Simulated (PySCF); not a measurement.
# What PBE and B3LYP cost for C6H13BO7

C6H13BO7 (SMILES OCC1OC(O)C(O)C(B(O)O)C1O) has 27 atoms, and is taken here as neutral and with spin multiplicity 1. An NMR calculation at the B3LYP/pcSseg-1 level (303 basis functions) needed 2.4 min in PySCF, on 1 thread of an Intel Xeon Platinum 8259CL (Cascade Lake).

Neighbour distances include: C–O 1.39 to 1.43 Å, B–O 1.35 to 1.36 Å, C–C 1.54 to 1.55 Å, B–C 1.62 Å. NMR calculations, run with PySCF 2.14.0 (with in-house routines). Settings: pcSseg-1 (303 functions); density fitting. Each run used 1 thread of an Intel Xeon Platinum 8259CL (Cascade Lake).

| Method | Mean C shielding (ppm) | Mean H shielding (ppm) | HOMO–LUMO gap (eV) | Wall time |
| --- | --- | --- | --- | --- |
| PBE | 109.3 | 27.93 | 5.75 | 3.5 min |
| B3LYP | 109.9 | 28.14 | 7.64 | 2.4 min |
| PBE0 | 117.3 | 28.04 | 8.24 | 2.1 min |

At the same numerical settings on the same kind of machine, PBE0 took about 0.61 times as long as PBE. A ratio under one can come from fewer iterations or a quieter host.

Each time is the wall time of a single run on a shared host, where other jobs can slow it. The results hold for the settings shown, and need not be converged.
